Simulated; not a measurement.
# What PBEsol and HSE06 cost for Si71N96

The system is a supercell of composition Si71N96 with a charge of −2 per cell. A run at the HSE06 level (167 atoms, 1×1×1 shifted k mesh) took 4.2 min, on one NVIDIA GB300 GPU and 8 threads of an Arm Neoverse V2.

Cell: 167 atoms, edges of 15.249, 15.249 and 8.731 Å, angles of 90°, 90° and 120°, 10.53 Å³ per atom. Single point with forces, populations and analysis of states, run with an electronic-structure code. Settings: plane waves to 420 eV with PAW; a 1×1×1 shifted k mesh; spin-polarised; symmetry off. HSE06 took 4.2 min on one NVIDIA GB300 GPU and 8 threads of an Arm Neoverse V2. Result: gap 0.78 eV, largest force 0.924 eV/Å, net moment 2.00 μB.

The forces show that the atoms are well away from equilibrium.

Starting cell: 167 atoms, edges of 15.249, 15.249 and 8.731 Å, angles of 90°, 90° and 120°, 10.53 Å³ per atom. Its atoms' positions may differ from those above. Relaxation of the atoms, computed with an electronic-structure code. Further output: populations. Settings: plane waves to 420 eV with PAW; a 1×1×1 shifted k mesh; spin-polarised; symmetry off. PBEsol took 39 s on one NVIDIA GB300 GPU and 8 threads of an Arm Neoverse V2. Result: gap 0.11 eV, net moment 2.00 μB.

The HSE06 run was launched with `dft run in.yaml --threads 8 --pin off --max-ram 118750MiB --runs-dir r --events-out ev --progress --plain --backend cuda --devices 0,`.

Times are wall-clock times, each measured once on a shared host, where other jobs can slow it. Other jobs may have used the GPU too. The times of the program are those of a development build of December 2026. With spin, its times can include a search for a lower state. Gaps lie between the cell's highest filled and lowest empty level on the k mesh. The 1×1×1 mesh is coarse, and a denser one would cost more. Results belong to these settings; their convergence is not shown here.
